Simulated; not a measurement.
# The cost of calculations on BeBNH2IF

BeBNH2IF (SMILES FB=[NH+][BeH-][I]) has 7 atoms, and is taken here as neutral and with spin multiplicity 1. A run at the r²SCAN-D4/def2-SVP level (87 basis functions) finished in 8.5 s, on 1 thread of an AMD EPYC (Zen 3). Every run below took under ten seconds.

Neighbour distances include: Be–I 2.26 Å, B–F 1.26 Å, B–N 1.27 Å, Be–N 1.81 Å. Single points, computed with an electronic-structure code. Each run used 1 thread of an AMD EPYC (Zen 3).

| Method | Basis | Energy (hartree) | Wall time | Notes |
| --- | --- | --- | --- | --- |
| r²SCAN-D4 | def2-SVP (87 functions) | −493.06827 | 8.5 s | no search from other starts; core potential |
| HF | STO-3G (49 functions) | −7042.58655 | 4.2 s |  |

No ratio is drawn from the two times, since the runs differ in settings. A busy host probably lengthened the runs of r²SCAN-D4/def2-SVP and HF/STO-3G.

The r²SCAN-D4/def2-SVP run was launched with `dft run input.yaml --threads 1 --pin off --max-ram 2610MiB --events-out events.jsonl --progress --plain --runs-dir runs`.

Each time is the wall time of a single run on a shared host, where other jobs can slow it. The program was a development build of December 2026, and later builds may differ in speed. Unless noted, its times include a search for a lower state from other starts. Results belong to these settings; their convergence is not shown here.
